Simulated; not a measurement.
# CH4AlSi: results and run times by method

CH4AlSi has 7 atoms, and is taken here as neutral and with spin multiplicity 2. A run at the CCSD(T)/def2-TZVPP level (171 basis functions) finished in 69 s, on 2 threads of an Arm Neoverse V1. Every run below took under five minutes.

Neighbour distances include: Al–Si 2.30 Å, Si–C 2.04 Å, Al–C 2.42 Å, Al–H 1.60 Å. Single points, computed with an electronic-structure code. Settings: def2-TZVPP (171 functions); unrestricted. Hardware for each run: 2 threads of an Arm Neoverse V1.
- PBE-D4: 3.4 s; energy −572.03898 hartree
- r²SCAN-D4: 9.0 s; energy −572.29352 hartree
- B3LYP-D4: 5.5 s; energy −572.42598 hartree
- PBE0-D4: 4.9 s; energy −572.09055 hartree
- ωB97M-V: 17 s; energy −572.30269 hartree
- CCSD(T) (11 frozen orbitals): 69 s; energy −571.39149 hartree, correlation energy −0.41354 hartree

No ratio to PBE-D4 is drawn for the higher levels, because of different settings or searches for a lower state.

The CCSD(T) run was launched with `dft run in.yaml --threads 2 --pin off --events-out ev --progress --plain --max-ram 4352MiB`.

Times are wall-clock times, each measured once on a shared host, where other jobs can slow it. The times of the program are those of a development build of December 2026. Unless noted, its times include a search for a lower state from other starts. Results belong to these settings; their convergence is not shown here.
